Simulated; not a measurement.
# Pb7Bi4Se13 at 3 levels of theory: results, times and hardware

The system is a periodic cell of composition Pb7Bi4Se13. A run at the HSE06 level (24 atoms, 2×2×2 k mesh) finished in 15 min, on 6 threads of an AMD EPYC 9R14 (Zen 4).

Cell: 24 atoms, space group C2/m, edges of 7.320, 7.320 and 23.696 Å, angles of 96.6°, 96.6° and 35.2°, 30.26 Å³ per atom. Single points with forces, stress, DOS, Bader charges, populations and fields on a grid, computed with an electronic-structure code. Settings: a 2×2×2 k mesh; no spin polarisation. Each run used 6 threads of an AMD EPYC 9R14 (Zen 4).

| Method | Basis | Gap (eV) | Pressure (GPa) | Largest force (eV/Å) | Wall time | Notes |
| --- | --- | --- | --- | --- | --- | --- |
| r²SCAN | PAW (an earlier set), 500 eV | 0.68 | 0.0 | 0.004 | 2.8 min | also bands on a path |
| HSE06 | PAW (an earlier set), 420 eV | 0.90 | −0.3 | 0.120 | 15 min | also bands on a path |
| PBE0 | PAW (an earlier set), 420 eV | 1.52 | −0.4 | 0.132 | 7.0 min |  |

No ratio to r²SCAN is drawn for HSE06 or PBE0, since the runs differ in settings.

Starting cell: 24 atoms, space group C2/m, edges of 7.313, 7.313 and 23.432 Å, angles of 97.9°, 97.9° and 33.9°, 28.80 Å³ per atom. Relaxation of cell and atoms, computed with an electronic-structure code. Settings: plane waves to 500 eV with PAW (an earlier set); a 2×2×2 k mesh; no spin polarisation. r²SCAN took 3.1 min on 6 threads of an AMD EPYC 9R14 (Zen 4). Result: relaxed volume 30.26 Å³/atom, gap 0.68 eV.

The HSE06 run was launched with `dft run input.yaml --threads 6 --pin off --max-ram 14336MiB --backend cpu --events-out ev --progress --plain --runs-dir out`.

Times are wall-clock times, each measured once on a host shared with other jobs, which makes it rough. The program was a development build of December 2026, and later builds may differ in speed. Gaps are read on the k mesh, which can miss the band edges. The 2×2×2 mesh is coarse, and a denser one would cost more. The results hold for the settings shown, and need not be converged.
